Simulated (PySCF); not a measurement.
What OPBE and PBE0 cost for C4H9NS

C4H9NS (SMILES C1CNCSC1) has 15 atoms, and is taken here as neutral and with spin multiplicity 1. An NMR calculation at the PBE0/pcSseg-1 level (154 basis functions) needed 18 s in PySCF, on 1 thread of an Intel Xeon Platinum 8488C (Sapphire Rapids).

Neighbour distances include: C–S 1.82 Å, C–N 1.44 to 1.45 Å, C–C 1.52 Å, N–H 1.02 Å. NMR calculations, computed with PySCF 2.14.0 (with in-house routines). Settings: pcSseg-1 (154 functions); density fitting. Hardware for each run: 1 thread of an Intel Xeon Platinum 8488C (Sapphire Rapids).

Method  Mean C shielding (ppm)  Mean H shielding (ppm)  HOMO–LUMO gap (eV)  Wall time
OPBE    143.4                   28.74                   5.37                30 s
PBE0    142.4                   28.88                   7.49                18 s

At the same numerical settings on the same kind of machine, PBE0 took about 0.58 times as long as OPBE. A ratio under one can come from fewer iterations or a quieter host.

Each time is the wall time of a single run on a shared host, where other jobs can slow it. Results belong to these settings; their convergence is not shown here.
